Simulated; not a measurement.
MgSiH3O: results and run times by method

MgSiH3O has 6 atoms, and is taken here as neutral and with spin multiplicity 2. A run at the CCSD(T)/def2-TZVPP level (147 basis functions) took 97 s, on 2 threads of an Arm Neoverse V2.

Neighbour distances include: Mg–Si 2.67 Å, Si–O 1.84 Å, Mg–O 1.96 Å, Si–H 1.61 Å. Single points, computed with an electronic-structure code. Settings: def2-TZVPP (147 functions); unrestricted. Each run used 2 threads of an Arm Neoverse V2.

Method     Energy (hartree)  Correlation energy (hartree)  Wall time  Notes
PBE-D4     −566.27112        –                             2.9 s
r²SCAN-D4  −566.53455        –                             7.0 s
B3LYP-D4   −566.67722        –                             3.8 s
PBE0-D4    −566.31590        –                             4.1 s
ωB97M-V    −566.56268        –                             15 s
CCSD(T)    −565.78768        −0.60228                      97 s       7 frozen orbitals

No ratio to PBE-D4 is drawn for the higher levels, because of different settings or searches for a lower state.

The CCSD(T) run was launched with:
    dft run in.yaml --threads 2 --pin off --events-out ev --progress --plain --max-ram 4352MiB

Times are wall-clock times, each measured once on a host shared with other jobs, which makes it rough. The times of the program are those of a development build of December 2026. Unless noted, its times include a search for a lower state from other starts. The results hold for the settings shown, and need not be converged.
